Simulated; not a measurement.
# Timings for C3H5BO: LDA, CCSD(T) and more

C3H5BO (SMILES OCB1C=C1) has 10 atoms, and is taken here as neutral and with spin multiplicity 1. A run at the CCSD(T)/def2-TZVPP level (225 basis functions) took 3.6 min, on 2 threads of an Intel Xeon at 2.5 GHz. Every run below took under five minutes.

Neighbour distances include: C–O 1.42 Å, C–C 1.34 Å, B–C 1.47 to 1.55 Å, O–H 0.96 Å. Single points, run with an electronic-structure code. Each run used 2 threads of an Intel Xeon at 2.5 GHz.

| Method | Basis | Energy (hartree) | Correlation energy (hartree) | HOMO–LUMO gap (eV) | Dipole (D) | Wall time | Notes |
| --- | --- | --- | --- | --- | --- | --- | --- |
| LDA | def2-TZVPP (225 functions) | −215.50223 | – | 4.29 | – | 5.5 s |  |
| revPBE-D4 | def2-TZVPP (225 functions) | −217.37455 | – | 4.48 | – | 6.5 s |  |
| B97M-V | def2-TZVPP (225 functions) | −217.41379 | – | 5.38 | – | 19 s |  |
| r²SCAN-D4 | def2-TZVPP (225 functions) | −217.29185 | – | 5.11 | 2.51 | 12 s | also forces |
| HSE06-D4 | def2-TZVPP (225 functions) | −217.15142 | – | 6.43 | – | 9.1 s |  |
| PBE0-D4 | def2-TZVPP (225 functions) | −217.16399 | – | 7.23 | – | 8.0 s |  |
| r²SCAN0-D4 | def2-TZVPP (225 functions) | −217.26873 | – | 7.66 | – | 11 s |  |
| B2PLYP | def2-TZVPP (225 functions) | −217.23535 | – | – | – | 15 s | 5 frozen orbitals |
| MP2 | def2-QZVPP (435 functions) | −216.95608 | −0.86197 | – | – | 57 s | 5 frozen orbitals |
| RPA@PBE | def2-TZVPP (225 functions) | −217.34110 | −1.30106 | – | – | 13 s | 5 frozen orbitals |
| CCSD(T) | def2-TZVPP (225 functions) | −216.95683 | −0.87251 | – | – | 3.6 min | 5 frozen orbitals |

On like hardware and at like settings, B2PLYP/def2-TZVPP took about 2.6 times as long as LDA/def2-TZVPP, RPA@PBE/def2-TZVPP about 2.3 times and CCSD(T)/def2-TZVPP about 39 times. No ratio to LDA/def2-TZVPP is drawn for r²SCAN-D4/def2-TZVPP or MP2/def2-QZVPP, since the runs differ in settings.

The CCSD(T)/def2-TZVPP run was launched with `dft run in.yaml --threads 2 --pin off --events-out ev --progress --plain --max-ram 4352MiB`.

Each time is the wall time of a single run on a host shared with other jobs, which makes it rough. The program was a development build of December 2026, and later builds may differ in speed. Unless noted, its times include a search for a lower state from other starts. Results belong to these settings; their convergence is not shown here.
